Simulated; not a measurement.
# How long does r²SCAN take for KMoO3?

The system is a crystal of composition KMoO3. A relaxation of cell and atoms at the r²SCAN level (5 atoms, 10×10×10 k mesh) needed 2.2 min, on 1 thread of an Arm Neoverse V2. Every run below took under five minutes.

Starting cell: 5 atoms, space group Pm-3m, edges of 3.950 Å, angles of 90°, 12.33 Å³ per atom. Relaxation of cell and atoms, computed with an electronic-structure code. Further output: populations. Settings: plane waves to 500 eV with PAW; a 10×10×10 k mesh; spin-polarised. r²SCAN took 2.2 min on 1 thread of an Arm Neoverse V2. Result: relaxed volume 12.03 Å³/atom, no gap, net moment 0.24 μB.

Starting cell: 10 atoms, space group Pm-3m, edges of 3.879, 3.879 and 7.758 Å, angles of 90°, 11.67 Å³ per atom. Relaxation of cell and atoms, computed with an electronic-structure code. Further output: DOS, Bader charges, populations and fields on a grid. Settings: plane waves to 420 eV with PAW; a 6×6×3 k mesh; spin-polarised; started from an earlier run. PBE+U (U = 3.37 eV on Mo) took 2.4 min on 2 threads of an Arm Neoverse V1. Result: relaxed volume 12.34 Å³/atom, no gap.

The r²SCAN run was launched with `dft run input.yaml --threads 1 --pin off --max-ram 2560MiB --backend cpu --events-out ev --progress --plain --runs-dir out`.

Each time is the wall time of a single run on a host shared with other jobs, which makes it rough. The program was a development build of December 2026, and later builds may differ in speed. With spin, its times can include a search for a lower state. Some runs may not have reached the lowest state. Results belong to these settings; their convergence is not shown here.
